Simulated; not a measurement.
# YGa2Sn2 at 2 levels of theory: results, times and hardware

The system is a crystal of composition YGa2Sn2. A relaxation of cell and atoms at the r²SCAN level (5 atoms, 12×12×6 k mesh) needed 11 min, on 1 thread of an Arm Neoverse V1.

Starting cell: 5 atoms, space group P-3m1, edges of 4.404, 4.404 and 6.928 Å, angles of 90°, 90° and 120°, 23.28 Å³ per atom. Relaxation of cell and atoms, run with an electronic-structure code. Settings: plane waves to 500 eV with PAW; a 12×12×6 k mesh; no spin polarisation. r²SCAN took 11 min on 1 thread of an Arm Neoverse V1. Result: relaxed volume 24.66 Å³/atom, no gap.

Starting cell: 5 atoms, space group P-3m1, edges of 4.405, 4.405 and 6.807 Å, angles of 90°, 90° and 120°, 22.88 Å³ per atom. Relaxation of cell and atoms, computed with an electronic-structure code. Settings: plane waves to 420 eV with PAW; a 12×12×6 k mesh; no spin polarisation. PBEsol took 5.4 min on 1 thread of an Arm Neoverse V2. Result: relaxed volume 23.95 Å³/atom, no gap.

The r²SCAN run was launched with `dft run input.yaml --threads 1 --pin off --max-ram 2560MiB --backend cpu --events-out ev --progress --plain --runs-dir out`.

Times are wall-clock times, each measured once on a host shared with other jobs, which makes it rough. The program was a development build of December 2026, and later builds may differ in speed. Results belong to these settings; their convergence is not shown here.
